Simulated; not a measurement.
# What PBE and RPA@PBE cost for Hg3

Hg3 has 3 atoms, and is taken here as neutral and with spin multiplicity 5, which need not be its ground state. A run at the RPA@PBE/def2-TZVP level (129 basis functions) took 3.9 s, on 4 threads of an Arm Neoverse V2, building on an earlier run. Every run below took under a minute.

Neighbour distances: Hg–Hg 2.80 Å. Single points, run with an electronic-structure code. Settings: def2-TZVP (129 functions); unrestricted; core potential; started from an earlier run. Each one ran with 4 threads of an Arm Neoverse V2.

| Method | Energy (hartree) | Correlation energy (hartree) | Wall time | Notes |
| --- | --- | --- | --- | --- |
| PBE | −460.39828 | – | 1.7 s | no search from other starts |
| revPBE | −460.53568 | – | 1.8 s | no search from other starts |
| B97M-V | −460.26366 | – | 8.0 s | no search from other starts |
| r²SCAN | −460.49845 | – | 4.1 s | no search from other starts |
| BHLYP | −459.90578 | – | 3.3 s | no search from other starts |
| CAM-B3LYP | −460.15502 | – | 3.6 s | no search from other starts |
| PBE0 | −460.28625 | – | 12 s |  |
| B2PLYP | −459.70926 | – | 4.5 s | no frozen orbitals; no search from other starts |
| RPA@PBE | −459.00794 | −1.63300 | 3.9 s | no frozen orbitals; no search from other starts |

No ratio to PBE is drawn for the higher levels, because of different settings or a start from an earlier run.

The RPA@PBE run was launched with `dft run in.yaml --threads 4 --pin off --events-out ev --progress --plain --max-ram 3916MiB`.

Each time is the wall time of a single run on a shared host, where other jobs can slow it. The times of the program are those of a development build of December 2026. Unless noted, its times include a search for a lower state from other starts. Results belong to these settings; their convergence is not shown here.
